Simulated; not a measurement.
# Timings for CH3NaSi2: PBE, CCSD(T) and more

CH3NaSi2 has 7 atoms, and is taken here as neutral and with spin multiplicity 1. A run at the CCSD(T)/def2-TZVPP level (189 basis functions) needed 65 s, on 2 threads of an Arm Neoverse V1. Every run below took under five minutes.

Neighbour distances include: Si–Si 2.35 Å, Na–Si 2.81 to 2.95 Å, Si–C 1.64 Å, Na–C 2.50 Å. Single points, run with an electronic-structure code. Settings: def2-TZVPP (189 functions). Each one ran with 2 threads of an Arm Neoverse V1.

| Method | Energy (hartree) | Correlation energy (hartree) | HOMO–LUMO gap (eV) | Wall time | Notes |
| --- | --- | --- | --- | --- | --- |
| PBE-D4 | −780.66919 | – | – | 2.6 s |  |
| r²SCAN-D4 | −781.01975 | – | – | 6.0 s |  |
| B3LYP-D4 | −781.18933 | – | – | 3.4 s |  |
| PBE0-D4 | −780.73168 | – | 3.52 | 3.7 s |  |
| ωB97M-V | −781.04229 | – | – | 13 s |  |
| CCSD(T) | −779.89133 | −0.64948 | – | 65 s | 12 frozen orbitals |

At the same numerical settings on the same kind of machine, r²SCAN-D4 took about 2.3 times as long as PBE-D4, ωB97M-V about 5.1 times and CCSD(T) about 25 times.

The CCSD(T) run was launched with `dft run in.yaml --threads 2 --pin off --events-out ev --progress --plain --max-ram 4352MiB`.

Each time is the wall time of a single run on a shared host, where other jobs can slow it. The times of the program are those of a development build of December 2026. Unless noted, its times include a search for a lower state from other starts. The results hold for the settings shown, and need not be converged.
